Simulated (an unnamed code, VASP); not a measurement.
# How long does G₀W₀@PBE take for BeGeN2?

The system is a crystal of composition BeGeN2. A run at the G₀W₀@PBE level (4 atoms, 6×6×4 k mesh) finished in 7.2 min in the unnamed code, on 2 threads of an Arm Neoverse V1.

Cell: 4 atoms, space group P-4m2, edges of 2.982, 2.982 and 4.136 Å, angles of 90°, 9.20 Å³ per atom. Single points, computed with the unnamed code. Settings: no spin polarisation.

| Method | Basis | k mesh | Gap (eV) | Pressure (GPa) | Largest force (eV/Å) | Wall time | Hardware | Notes |
| --- | --- | --- | --- | --- | --- | --- | --- | --- |
| PBE | PAW, 420 eV | 6×6×4 | 3.21 | 5.6 | 0.381 | 0.67 s | 4 threads, Intel Xeon Platinum 8259CL (Cascade Lake) | also forces and stress |
| r²SCAN | PAW, 500 eV | 8×8×6 | 3.71 | 0.0 | 0.001 | 6.3 s | 2 threads, Arm Neoverse V1 | also forces, stress and bands on a path |
| HF | PAW, 420 eV | 6×6×4 | 11.66 | −2.8 | 1.029 | 58 s | 2 threads, Arm Neoverse V1 | also forces, stress and bands on a path |
| HSE06 | PAW, 420 eV | 6×6×4 | 4.36 | −1.5 | 0.095 | 50 s | 2 threads, Arm Neoverse V1 | also forces, stress and bands on a path |
| PBE0 | PAW, 420 eV | 6×6×4 | 5.10 | −1.6 | 0.110 | 48 s | 2 threads, Arm Neoverse V1 | also forces, stress and bands on a path |
| G₀W₀@PBE | PAW, 420 eV | 6×6×4 | 4.42 | – | – | 7.2 min | 2 threads, Arm Neoverse V1 | 272 empty bands; screening to 220 eV; contour deformation |

No ratio to PBE is drawn for the higher levels, since the runs differ in hardware and settings. The gap is 1.15 eV wider with HSE06 than with PBE. The 4.42 eV of G₀W₀@PBE is a quasiparticle gap; its starting point has 3.21 eV.

The starting cell is the same as above. Relaxation of cell and atoms, run with the unnamed code. Further output: fields on a grid. Settings: plane waves to 420 eV with PAW; a 6×6×4 k mesh; no spin polarisation. HSE06 took 77 s on 2 threads of an Arm Neoverse V1. Result: relaxed volume 9.14 Å³/atom, gap 4.34 eV.

The cell is the same as at the start above. Single points with forces and stress, computed with VASP 6.6.1.

| Method | Basis | k mesh | Gap (eV) | Pressure (GPa) | Largest force (eV/Å) | Hardware | Notes |
| --- | --- | --- | --- | --- | --- | --- | --- |
| PBE+SOC | PAW (Be, Ge_d, N), 600 eV | 8×8×6 | – | 5.3 | 0.339 | 1 MPI rank, Intel Xeon Platinum 8488C (Sapphire Rapids) | noncollinear spin; also populations |
| HF | PAW (Be, Ge_d, N), 520 eV | 6×6×4 | 11.70 | −2.8 | 0.992 | 4 MPI ranks, Intel Xeon Platinum 8375C (Ice Lake) | no spin polarisation |
| HSE06 | PAW (Be, Ge_d, N), 520 eV | 6×6×4 | 4.36 | −1.7 | 0.152 | 4 MPI ranks, AMD EPYC 7R13 (Zen 3) | no spin polarisation |

Starting cell: 4 atoms, space group P-4m2, edges of 3.007, 3.007 and 4.167 Å, angles of 90°, 9.42 Å³ per atom. Relaxations of cell and atoms, computed with the unnamed code. Settings: an 8×8×6 k mesh; no spin polarisation. Each run used 2 threads of an Arm Neoverse V1.

| Method | Basis | Relaxed volume (Å³/atom) | Gap (eV) | Wall time | Notes |
| --- | --- | --- | --- | --- | --- |
| LDA | PAW, 420 eV | 8.96 | 3.09 | 15 s | also fields on a grid |
| r²SCAN | PAW, 500 eV | 9.20 | 3.71 | 21 s |  |

No cost ratio is given, since the runs differ in settings.

The G₀W₀@PBE run was launched with `dft run input.yaml --threads 2 --pin off --max-ram 2211MiB --backend cpu --events-out ev --progress --plain --runs-dir out`.

Times are wall-clock times, each measured once on a shared host, where other jobs can slow it. The unnamed code was a development build of December 2026, and later builds may differ in speed. Gaps are read on the k mesh, which can miss the band edges. Results belong to these settings; their convergence is not shown here.
